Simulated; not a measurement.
# The cost of calculations on C2H4N2O2

C2H4N2O2 (SMILES NC1(O)N=C1O) has 10 atoms, and is taken here as neutral and with spin multiplicity 3, which need not be its ground state. A run at the ωB97X/def2-TZVPD level (264 basis functions) took 12 s, on 4 threads of an AMD EPYC 9B45 (Zen 5). Every run below took under a minute.

Neighbour distances include: C–O 1.32 to 1.38 Å, C–N 1.26 to 1.53 Å, C–C 1.42 Å, O–H 0.96 to 0.97 Å. Single point with forces, run with an electronic-structure code. Settings: def2-TZVPD (264 functions); unrestricted. ωB97X took 12 s on 4 threads of an AMD EPYC 9B45 (Zen 5). Result: energy −338.38219 hartree, dipole 0.97 D.

Another geometry was used too. Neighbour distances include: C–O 1.27 to 1.32 Å, C–N 1.21 to 1.47 Å, C–C 1.36 Å, O–H 0.92 to 0.93 Å. The geometry need not be a minimum. Single point with forces, run with an electronic-structure code. Settings: def2-TZVPP (242 functions); restricted open-shell. r²SCAN0 took 6.0 s on 4 threads of an AMD EPYC 9B45 (Zen 5). Result: energy −338.21143 hartree, dipole 0.85 D.

The ωB97X/def2-TZVPD run was launched with `dft run in.yaml --threads 4 --pin off --events-out ev --progress --plain --max-ram 10444MiB`.

Each time is the wall time of a single run on a shared host, where other jobs can slow it. The times of the program are those of a development build of December 2026. Unless noted, its times include a search for a lower state from other starts. The results hold for the settings shown, and need not be converged.
